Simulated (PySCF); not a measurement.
# The cost of calculations on C6H9Cl

C6H9Cl (SMILES CCC1C2C(Cl)C12) has 16 atoms, and is taken here as neutral and with spin multiplicity 1. An NMR calculation at the PBE0/pcSseg-1 level (171 basis functions) needed 34 s in PySCF, on 1 thread of an Arm Neoverse N1. Every run below took under a minute.

Neighbour distances: C–Cl 1.78 Å, C–C 1.48 to 1.53 Å, C–H 1.07 to 1.09 Å. NMR calculations, run with PySCF 2.14.0 (with in-house routines). Settings: pcSseg-1 (171 functions); density fitting. Hardware for each run: 1 thread of an Arm Neoverse N1.

| Method | Mean C shielding (ppm) | Mean H shielding (ppm) | HOMO–LUMO gap (eV) | Wall time | Notes |
| --- | --- | --- | --- | --- | --- |
| OLYP | 150.7 | 29.90 | 6.71 | 43 s |  |
| OPBE | 155.5 | 29.84 | 6.85 | 44 s |  |
| PBE0 | 155.3 | 29.90 | 8.99 | 34 s | also field gradients |

No ratio to OLYP is drawn for PBE0, since the runs differ in settings.

Each time is the wall time of a single run on a host shared with other jobs, which makes it rough. Results belong to these settings; their convergence is not shown here.
